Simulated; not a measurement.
The cost of calculations on WGa10O18

The system is a supercell of composition WGa10O18 with a charge of +1 per cell. A run at the HSE06 level (29 atoms, 1×1×1 shifted k mesh) needed 94 s, on 8 threads of an Arm Neoverse V2, building on an earlier run. Every run below took under five minutes.

Cell: 29 atoms, edges of 9.250, 5.877 and 6.416 Å, angles of 103.3°, 103.9° and 90°, 11.34 Å³ per atom. Single points with forces, computed with an electronic-structure code. Settings: a 1×1×1 shifted k mesh; spin-polarised; total moment held. Hardware for each run: 8 threads of an Arm Neoverse V2.

Method  Basis                         Gap (eV)  Largest force (eV/Å)  Net moment (μB)  Wall time  Notes
PBE     PAW (an earlier set), 550 eV  0.24      0.034                 1.00             7.4 s
r²SCAN  PAW (an earlier set), 500 eV  0.29      0.517                 1.00             12 s
HSE06   PAW (an earlier set), 420 eV  1.07      1.665                 1.00             94 s       started from an earlier run; also populations, field gradients and analysis of states

No ratio to PBE is drawn for r²SCAN or HSE06, since the runs differ in settings. At one k point in this cell, the results of HSE06 may be off.

The HSE06 run was launched with:
    dft run input.yaml --threads 8 --pin off --max-ram 18841MiB --backend cpu --events-out ev --progress --plain --runs-dir out

Times are wall-clock times, each measured once on a shared host, where other jobs can slow it. The program was a development build of December 2026, and later builds may differ in speed. With spin, its times can include a search for a lower state. Gaps lie between the cell's highest filled and lowest empty level on the k mesh. The 1×1×1 mesh is coarse, and a denser one would cost more. The results hold for the settings shown, and need not be converged.
